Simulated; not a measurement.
# The cost of calculations on Ti2O4

Ti2O4 has 6 atoms, and is taken here as neutral and with spin multiplicity 3, which need not be its ground state. A run at the PBE0-D4/def2-TZVPD level (256 basis functions) took 41 s, on 4 threads of an Arm Neoverse V2. Every run below took under a minute.

Neighbour distances: Ti–Ti 2.70 Å, Ti–O 1.67 to 1.87 Å. Single points, run with an electronic-structure code. Settings: def2-TZVPD (256 functions); unrestricted; no search from other starts. Hardware for each run: 4 threads of an Arm Neoverse V2.

| Method | Energy (hartree) | Wall time | Notes |
| --- | --- | --- | --- |
| PBE-D4 | −1999.43080 | 22 s | started from an earlier run |
| r²SCAN-D4 | −1999.94534 | 57 s | started from an earlier run |
| PBE0-D4 | −1999.38850 | 41 s |  |

No ratio to PBE-D4 is drawn for r²SCAN-D4 or PBE0-D4, because of different settings or a start from an earlier run.

The PBE0-D4 run was launched with `dft run in.yaml --threads 4 --pin off --events-out ev --progress --plain --max-ram 4787MiB`.

Each time is the wall time of a single run on a shared host, where other jobs can slow it. The times of the program are those of a development build of December 2026. Results belong to these settings; their convergence is not shown here.
